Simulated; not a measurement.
# ZrZnN2 at 6 levels of theory: results, times and hardware

The system is a crystal of composition ZrZnN2. A run at the HSE06 level (4 atoms, 6×6×4 k mesh) needed 2.9 min, on 2 threads of an Arm Neoverse N1. Every run below took under ten minutes.

Cell: 4 atoms, space group P3m1, edges of 3.279, 3.279 and 5.275 Å, angles of 90°, 90° and 120°, 12.28 Å³ per atom. Single points with forces, stress and bands on a path, computed with an electronic-structure code. Settings: no spin polarisation. Hardware for each run: 2 threads of an Arm Neoverse N1.

| Method | Basis | k mesh | Gap (eV) | Pressure (GPa) | Largest force (eV/Å) | Wall time | Notes |
| --- | --- | --- | --- | --- | --- | --- | --- |
| PBE | PAW, 420 eV | 12×12×6 | 2.11 | 2.9 | 0.071 | 15 s |  |
| r²SCAN | PAW, 500 eV | 12×12×6 | 2.48 | 0.0 | 0.000 | 29 s |  |
| HSE06 | PAW, 420 eV | 6×6×4 | 3.21 | −1.0 | 0.315 | 2.9 min |  |
| PBE0 | PAW, 420 eV | 6×6×4 | 3.92 | −1.1 | 0.302 | 2.9 min | also fields on a grid |
| dielectric-dependent PBE hybrid | PAW, 420 eV | 6×6×4 | 2.91 | 1.0 | 0.167 | 4.8 min | also fields on a grid |

No ratio to PBE is drawn for the higher levels, since the runs differ in settings.

The starting cell is the same as above. Relaxation of cell and atoms, run with an electronic-structure code. Further output: fields on a grid. Settings: plane waves to 420 eV with PAW; a 6×6×4 k mesh; no spin polarisation. HSE06 took 6.5 min on 2 threads of an Arm Neoverse N1. Result: relaxed volume 12.25 Å³/atom, gap 3.26 eV.

Starting cell: 4 atoms, space group P3m1, edges of 3.295, 3.295 and 5.311 Å, angles of 90°, 90° and 120°, 12.48 Å³ per atom. Relaxations of cell and atoms, computed with an electronic-structure code. Settings: a 12×12×4 k mesh; no spin polarisation. Each run used 2 threads of an Arm Neoverse N1.

| Method | Basis | Relaxed volume (Å³/atom) | Gap (eV) | Wall time |
| --- | --- | --- | --- | --- |
| LDA | PAW, 420 eV | 11.76 | 2.05 | 52 s |
| r²SCAN | PAW, 500 eV | 12.28 | 2.48 | 1.7 min |

No ratio is drawn from the two times, since the runs differ in settings.

The HSE06 (single point) run was launched with `dft run input.yaml --threads 2 --pin off --max-ram 2211MiB --backend cpu --events-out ev --progress --plain --runs-dir out`.

Each time is the wall time of a single run on a shared host, where other jobs can slow it. The times of the program are those of a development build of December 2026. Gaps are read on the k mesh, which can miss the band edges. Results belong to these settings; their convergence is not shown here.
